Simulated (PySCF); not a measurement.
# SiNH2F: results and run times by method

The system is SiNH2F in a periodic box. A run at the G₀W₀@PBE0 level (5 atoms, 1×1×1 k mesh) finished in 13 s in PySCF, on 2 threads of an Intel Xeon at 2.7 GHz, building on an earlier run. Every run below took under a minute.

Cell: 5 atoms, edges of 12.000, 12.000 and 11.000 Å, angles of 90°. Single points, computed with PySCF 2.14.0. Settings: Gaussian basis cc-pvdz (all-electron); a 1×1×1 k mesh; no spin polarisation; integrals read from an earlier run. Each run used 2 threads of an Intel Xeon at 2.7 GHz.
- RPA@PBE (7 frozen bands; time includes a second solve with a finite-size correction): 17 s; correlation energy −3.712 eV/atom
- G₀W₀@PBE0 (7 frozen bands): 13 s; gap 10.62 eV

No cost ratio is given, because of a start from an earlier run. The 10.62 eV of G₀W₀@PBE0 is a quasiparticle gap; its starting point has 6.15 eV.

The G₀W₀@PBE0 run was launched with `OMP_NUM_THREADS=2 python -u run.py > log`.

Each time is the wall time of a single run on a shared host, where other jobs can slow it. Gaps lie between the cell's highest filled and lowest empty level on the k mesh. Results belong to these settings; their convergence is not shown here.
